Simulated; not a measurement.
# The cost of calculations on CH10N2OSi2

CH10N2OSi2 (SMILES C[SiH](N)[SiH](N)O) has 16 atoms, and is taken here as neutral and with spin multiplicity 1. A run at the PBE0-D4/def2-TZVPP level (348 basis functions) took 30 s, on one NVIDIA H100 GPU and 2 threads of an AMD EPYC 7R13 (Zen 3). Every run below took under a minute.

Neighbour distances include: Si–Si 2.35 Å, Si–O 1.65 Å, Si–N 1.73 to 1.74 Å, Si–C 1.87 Å. Single points, run with an electronic-structure code. Settings: def2-TZVPP (348 functions). Hardware for each run: one NVIDIA H100 GPU and 2 threads of an AMD EPYC 7R13 (Zen 3).
- LDA: 22 s; energy −803.90732 hartree, HOMO–LUMO gap 4.79 eV
- revPBE-D4: 15 s; energy −807.91662 hartree, HOMO–LUMO gap 4.98 eV
- B97M-V: 39 s; energy −807.89249 hartree, HOMO–LUMO gap 5.40 eV
- r²SCAN-D4 (also forces): 37 s; energy −807.90788 hartree, HOMO–LUMO gap 5.59 eV, dipole 2.30 D
- PBE0-D4: 30 s; energy −807.58783 hartree, HOMO–LUMO gap 7.02 eV

No ratio to LDA is drawn for B97M-V, r²SCAN-D4 or PBE0-D4, because of different settings or a GPU on a shared host. A busy host probably lengthened these runs.

The PBE0-D4 run was launched with `dft run in.yaml --threads 2 --pin off --events-out ev --progress --plain --max-ram 32768MiB --backend cuda --devices 0, --max-vram 18GiB`.

Times are wall-clock times, each measured once on a host shared with other jobs, which makes it rough. Other jobs may have used the GPU too. The times of the program are those of a development build of December 2026. Unless noted, its times include a search for a lower state from other starts. The results hold for the settings shown, and need not be converged.
